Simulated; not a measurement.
# Timings for C6H6N2O: r²SCAN, CCSD(T) and more

C6H6N2O (SMILES N#CC1COCC1C#N) has 15 atoms, and is taken here as neutral and with spin multiplicity 1. A run at the CCSD(T)/def2-SVP level (156 basis functions) took 2.5 min, on 2 threads of an Intel Xeon at 2.5 GHz (Skylake/Cascade Lake).

Neighbour distances: C–O 1.40 to 1.41 Å, C–N 1.16 Å, C–C 1.46 to 1.57 Å, C–H 1.10 to 1.11 Å. Single points, run with an electronic-structure code. Each run used 2 threads of an Intel Xeon at 2.5 GHz (Skylake/Cascade Lake).

| Method | Basis | Energy (hartree) | Correlation energy (hartree) | Wall time | Notes |
| --- | --- | --- | --- | --- | --- |
| MP2 | def2-TZVPP (363 functions) | −416.14676 | −1.56172 | 44 s | 9 frozen orbitals |
| CCSD(T) | def2-SVP (156 functions) | −415.48329 | −1.37493 | 2.5 min | 9 frozen orbitals |

No cost ratio is given, since the runs differ in settings.

Another geometry was used too. Neighbour distances: C–O 1.40 Å, C–N 1.14 Å, C–C 1.44 to 1.55 Å, C–H 1.09 to 1.10 Å. Single point, computed with an electronic-structure code. Settings: def2-SVP (156 functions); no search from other starts. r²SCAN-D4 took 6.6 s on 2 threads of an Intel Xeon at 2.5 GHz (Skylake/Cascade Lake). Result: energy −416.36996 hartree, HOMO–LUMO gap 6.35 eV.

The CCSD(T)/def2-SVP run was launched with `dft run input.yaml --threads 2 --pin off --max-ram 5220MiB --events-out events.jsonl --progress --plain --runs-dir runs`.

Times are wall-clock times, each measured once on a host shared with other jobs, which makes it rough. The program was a development build of December 2026, and later builds may differ in speed. Unless noted, its times include a search for a lower state from other starts. Results belong to these settings; their convergence is not shown here.
